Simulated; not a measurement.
# Ba5 at 3 levels of theory: results, times and hardware

Ba5 has 5 atoms, and is taken here with a charge of −1 and with spin multiplicity 2. A run at the PBE0/def2-TZVPD level (200 basis functions) finished in 35 s, on 4 threads of an Intel Xeon 6975P-C (Granite Rapids). Every run below took under five minutes.

Neighbour distances: Ba–Ba 4.37 to 4.47 Å. Single points, computed with an electronic-structure code. Settings: def2-TZVPD (200 functions); unrestricted; no search from other starts; core potential. Each run used 4 threads of an Intel Xeon 6975P-C (Granite Rapids).
- PBE (started from an earlier run): 3.0 min; energy −127.50094 hartree
- r²SCAN (started from an earlier run): 43 s; energy −127.43023 hartree
- PBE0: 35 s; energy −127.38332 hartree

No ratio to PBE is drawn for r²SCAN or PBE0, because of different settings or a start from an earlier run. The highest filled level lies above zero in at least one run, where the extra charge is then held only by the finite basis. ⟨S²⟩ of the unrestricted determinant reaches 2.67, against 0.75 for a pure spin state.

The PBE0 run was launched with `dft run in.yaml --threads 4 --pin off --events-out ev --progress --plain --max-ram 8704MiB`.

Times are wall-clock times, each measured once on a shared host, where other jobs can slow it. The program was a development build of December 2026, and later builds may differ in speed. The results hold for the settings shown, and need not be converged.
